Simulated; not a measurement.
# The cost of calculations on IrO2

IrO2 has 3 atoms, and is taken here with a charge of −1 and with spin multiplicity 1. A run at the CCSD(T)/def2-TZVPPD level (139 basis functions) finished in 7.5 s, on 4 threads of an Arm Neoverse V1, building on an earlier run. Every run below took under ten seconds.

Neighbour distances: Ir–O 1.93 Å, O–O 1.41 Å. Single points, run with an electronic-structure code. Settings: no search from other starts; core potential; started from an earlier run. Each run used 4 threads of an Arm Neoverse V1.

| Method | Basis | Energy (hartree) | Correlation energy (hartree) | HOMO–LUMO gap (eV) | Wall time | Notes |
| --- | --- | --- | --- | --- | --- | --- |
| PBE-D4 | def2-TZVPD (123 functions) | −254.64864 | – | – | 1.6 s | also forces |
| revPBE-D4 | def2-TZVPD (123 functions) | −254.79550 | – | – | 1.5 s |  |
| r²SCAN-D4 | def2-TZVPD (123 functions) | −254.70966 | – | 0.30 | 2.5 s |  |
| PBE0-D4 | def2-TZVPD (123 functions) | −254.55841 | – | 2.18 | 1.7 s |  |
| r²SCANh-D4 | def2-TZVPD (123 functions) | −254.66469 | – | 1.18 | 1.6 s |  |
| CCSD(T) | def2-TZVPPD (139 functions) | −254.16873 | −1.10361 | – | 7.5 s | 2 frozen orbitals |

No ratio to PBE-D4/def2-TZVPD is drawn for the higher levels, since the runs differ in settings. The highest filled level lies above zero in at least one run, where the extra charge is then held only by the finite basis.

The CCSD(T)/def2-TZVPPD run was launched with `dft run in.yaml --threads 4 --pin off --events-out ev --progress --plain --max-ram 3916MiB`.

Each time is the wall time of a single run on a shared host, where other jobs can slow it. The times of the program are those of a development build of December 2026. The results hold for the settings shown, and need not be converged.
